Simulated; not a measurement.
Timings for Zr30SiO64: r²SCAN and HSE06

The system is a supercell of composition Zr30SiO64. A run at the HSE06 level (95 atoms, 1×1×1 shifted k mesh) needed 1.8 min, on one NVIDIA H100 GPU and 4 threads of an AMD EPYC 7R13 (Zen 3). Every run below took under five minutes.

Cell: 95 atoms, edges of 10.256, 10.423 and 10.590 Å, angles of 90°, 99.6° and 90°, 11.75 Å³ per atom. Single points with forces, populations and analysis of states, computed with an electronic-structure code. Settings: a 1×1×1 shifted k mesh; no spin polarisation; symmetry off. Each run used one NVIDIA H100 GPU and 4 threads of an AMD EPYC 7R13 (Zen 3).

Method  Basis        Gap (eV)  Largest force (eV/Å)  Wall time
r²SCAN  PAW, 500 eV  0.08      0.249                 16 s
HSE06   PAW, 420 eV  0.23      0.842                 1.8 min

No cost ratio is given, since the runs differ in settings. At one k point in this cell, the results of HSE06 may be off.

The HSE06 run was launched with:
    dft run in.yaml --threads 4 --pin off --max-ram 61750MiB --runs-dir r --events-out ev --progress --plain --backend cuda --devices 0, --max-vram 37GiB

Times are wall-clock times, each measured once on a shared host, where other jobs can slow it. Other jobs may have used the GPU too. The program was a development build of December 2026, and later builds may differ in speed. Gaps lie between the cell's highest filled and lowest empty level on the k mesh. The results hold for the settings shown, and need not be converged.
